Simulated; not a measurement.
# CH5N2 at 3 levels of theory: results, times and hardware

CH5N2 (SMILES CN[NH-]) has 8 atoms, and is taken here with a charge of −1 and with spin multiplicity 1. A run at the CCSD(T)/def2-SVPD level (100 basis functions) took 5.7 s, on 2 threads of an Arm Neoverse V1. Every run below took under ten seconds.

Neighbour distances: N–N 1.42 Å, C–N 1.44 Å, N–H 1.04 to 1.05 Å, C–H 1.10 to 1.13 Å. Single points, computed with an electronic-structure code. Each one ran with 2 threads of an Arm Neoverse V1.

| Method | Basis | Energy (hartree) | Correlation energy (hartree) | Wall time | Notes |
| --- | --- | --- | --- | --- | --- |
| MP2 | def2-TZVPPD (196 functions) | −150.23874 | −0.63605 | 2.4 s | 3 frozen orbitals |
| CCSD(T) | def2-SVPD (100 functions) | −150.02288 | −0.58843 | 5.7 s | 3 frozen orbitals |

No ratio is drawn from the two times, since the runs differ in settings.

Another geometry was used too. Neighbour distances: N–N 1.40 Å, C–N 1.47 Å, N–H 1.06 to 1.07 Å, C–H 1.09 to 1.11 Å. Single point, computed with an electronic-structure code. Settings: def2-SVPD (100 functions); no search from other starts. r²SCAN-D4 took 1.3 s on 2 threads of an Arm Neoverse V1. Result: energy −150.32846 hartree.

The CCSD(T)/def2-SVPD run was launched with `dft run input.yaml --threads 2 --pin off --max-ram 4350MiB --events-out events.jsonl --progress --plain --runs-dir runs`.

Each time is the wall time of a single run on a host shared with other jobs, which makes it rough. The times of the program are those of a development build of December 2026. Unless noted, its times include a search for a lower state from other starts. Results belong to these settings; their convergence is not shown here.
